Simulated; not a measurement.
# How long does HSE06 take for Ga108P107O?

The system is a supercell of composition Ga108P107O with a charge of +1 per cell. A run at the HSE06 level (216 atoms, 1×1×1 shifted k mesh) took 9.8 min, on one NVIDIA GB200 GPU and 8 threads of an Arm Neoverse V2.

Cell: 216 atoms, edges of 16.315 Å, angles of 90°, 20.11 Å³ per atom. Single point with forces, populations and analysis of states, run with an electronic-structure code. Settings: plane waves to 420 eV with PAW; a 1×1×1 shifted k mesh; no spin polarisation; symmetry off. HSE06 took 9.8 min on one NVIDIA GB200 GPU and 8 threads of an Arm Neoverse V2. Result: gap 1.73 eV, largest force 0.036 eV/Å.

Starting cell: 216 atoms, edges of 16.315 Å, angles of 90°, 20.11 Å³ per atom. Its atoms' positions may differ from those above. Relaxation of the atoms, computed with an electronic-structure code. Further output: populations. Settings: plane waves to 420 eV with PAW; a 1×1×1 shifted k mesh; no spin polarisation; symmetry off. PBEsol took 22 s on one NVIDIA GB200 GPU and 8 threads of an Arm Neoverse V2. Result: gap 0.96 eV.

The HSE06 run was launched with `dft run in.yaml --threads 8 --pin off --max-ram 118750MiB --runs-dir r --events-out ev --progress --plain --backend cuda --devices 0, --max-vram 170GiB`.

Times are wall-clock times, each measured once on a shared host, where other jobs can slow it. Other jobs may have used the GPU too. The times of the program are those of a development build of December 2026. Gaps lie between the cell's highest filled and lowest empty level on the k mesh. Results belong to these settings; their convergence is not shown here.
